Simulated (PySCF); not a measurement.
# What ωB97X-D and PBE0 cost for C8H8O2

C8H8O2 (SMILES CC(=O)c1ccc(O)cc1) has 18 atoms, and is taken here as neutral and with spin multiplicity 1. An NMR calculation at the PBE0/pcSseg-1 level (210 basis functions) took 83 s in PySCF, on 1 thread of an Intel Xeon at 2.5 GHz. Every run below took under five minutes.

Neighbour distances: C–O 1.21 to 1.34 Å, C–C 1.39 to 1.51 Å, O–H 0.96 Å, C–H 1.09 to 1.10 Å. TDDFT calculation with polarisability, run with PySCF 2.14.0 (with in-house routines). Settings: def2-SVPD (270 functions); density fitting; continuum solvent, chloroform. ωB97X-D (6 singlets) took 2.8 min on 1 thread of an Intel Xeon at 2.5 GHz. Result: lowest singlet excitation 4.21 eV, HOMO–LUMO gap 8.81 eV.

The geometry is the same as above. NMR calculation, computed with PySCF 2.14.0 (with in-house routines). Settings: pcSseg-1 (210 functions); density fitting; continuum solvent, chloroform. PBE0 took 83 s on 1 thread of an Intel Xeon at 2.5 GHz. Result: mean C shielding 54.7 ppm, mean H shielding 25.83 ppm, HOMO–LUMO gap 5.45 eV.

Each time is the wall time of a single run on a host shared with other jobs, which makes it rough. The results hold for the settings shown, and need not be converged.
